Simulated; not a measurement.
# What PBE and CCSD(T) cost for GaPH6

GaPH6 has 8 atoms, and is taken here with a charge of +1 and with spin multiplicity 2. A run at the CCSD(T)/def2-TZVPP level (174 basis functions) took 72 s, on 4 threads of an Arm Neoverse V2, building on an earlier run. Every run below took under five minutes.

Neighbour distances: Ga–P 2.52 Å, Ga–H 1.58 Å, P–H 1.41 Å. Single points, computed with an electronic-structure code. Settings: unrestricted. Each one ran with 4 threads of an Arm Neoverse V2.

| Method | Basis | Energy (hartree) | Correlation energy (hartree) | Wall time | Notes |
| --- | --- | --- | --- | --- | --- |
| PBE-D4 | def2-TZVP (121 functions) | −2268.96362 | – | 1.5 s | no search from other starts; started from an earlier run |
| r²SCAN-D4 | def2-TZVP (121 functions) | −2269.38317 | – | 3.5 s | no search from other starts; started from an earlier run |
| PBE0-D4 | def2-TZVP (121 functions) | −2269.03233 | – | 7.5 s |  |
| CCSD(T) | def2-TZVPP (174 functions) | −2267.55902 | −0.45063 | 72 s | 14 frozen orbitals; no search from other starts; started from an earlier run |

No ratio to PBE-D4/def2-TZVP is drawn for r²SCAN-D4/def2-TZVP, PBE0-D4/def2-TZVP or CCSD(T)/def2-TZVPP, because of different settings or a start from an earlier run.

The CCSD(T)/def2-TZVPP run was launched with `dft run in.yaml --threads 4 --pin off --events-out ev --progress --plain --max-ram 3916MiB`.

Times are wall-clock times, each measured once on a host shared with other jobs, which makes it rough. The times of the program are those of a development build of December 2026. Unless noted, its times include a search for a lower state from other starts. Results belong to these settings; their convergence is not shown here.
